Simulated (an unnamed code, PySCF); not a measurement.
Timings for C2H10OSi2: PBE, CCSD(T) and more

C2H10OSi2 (SMILES CO[SiH2]C[SiH3]) has 15 atoms, and is taken here as neutral and with spin multiplicity 1. A run at the CCSD(T)/def2-TZVPP level (317 basis functions) needed 4.4 s in the unnamed code, on one NVIDIA H100 GPU and 2 threads of an AMD EPYC 7R13 (Zen 3).

Neighbour distances include: Si–O 1.65 Å, Si–C 1.85 to 1.87 Å, C–O 1.41 Å, Si–H 1.49 Å. Single points, run with the unnamed code. Each run used one NVIDIA H100 GPU and 2 threads of an AMD EPYC 7R13 (Zen 3).

Method     Basis                       Energy (hartree)  Correlation energy (hartree)  HOMO–LUMO gap (eV)  Dipole (D)  Wall time  Notes
PBE-D4     def2-TZVPP (317 functions)  −736.05654        –                             6.07                0.93        2.0 s      also forces
r²SCAN-D4  def2-TZVPP (317 functions)  −736.41573        –                             6.78                0.96        2.2 s      also forces
B3LYP-D4   def2-TZVPP (317 functions)  −736.62940        –                             8.03                0.93        2.4 s      also forces
PBE0-D4    def2-TZVPP (317 functions)  −736.13548        –                             8.45                –           1.9 s
ωB97X-V    def2-TZVPP (317 functions)  −736.42033        –                             12.91               –           2.5 s
B2PLYP     def2-TZVPP (317 functions)  −736.18490        –                             –                   –           2.3 s      13 frozen orbitals
MP2        def2-QZVPP (611 functions)  −735.34612        −0.90272                      –                   –           3.8 s      13 frozen orbitals
CCSD(T)    def2-TZVPP (317 functions)  −735.35703        −0.93975                      –                   –           4.4 s      13 frozen orbitals

No ratio to PBE-D4/def2-TZVPP is drawn for the higher levels, because of different settings or a GPU on a shared host.

Another geometry was used too. Neighbour distances include: Si–O 1.62 Å, Si–C 1.89 Å, C–O 1.39 Å, Si–H 1.46 to 1.47 Å. NMR calculations, run with PySCF 2.14.0 (with in-house routines). Settings: pcSseg-1 (149 functions); density fitting. Each run used 1 thread of an Arm Neoverse V1.

Method     Mean C shielding (ppm)  Mean H shielding (ppm)  HOMO–LUMO gap (eV)  Notes
KT2        161.2                   28.23                   6.07
CAM-B3LYP  161.7                   28.48                   11.06               continuum solvent, dimethylsulfoxide

The CCSD(T)/def2-TZVPP run was launched with:
    dft run in.yaml --threads 2 --pin off --events-out ev --progress --plain --max-ram 22528MiB --backend cuda --devices 0, --max-vram 18GiB

Times are wall-clock times, each measured once on a host shared with other jobs, which makes it rough. Other jobs may have used the GPU too. The unnamed code was a development build of December 2026, and later builds may differ in speed. Unless noted, its times include a search for a lower state from other starts. The results hold for the settings shown, and need not be converged.
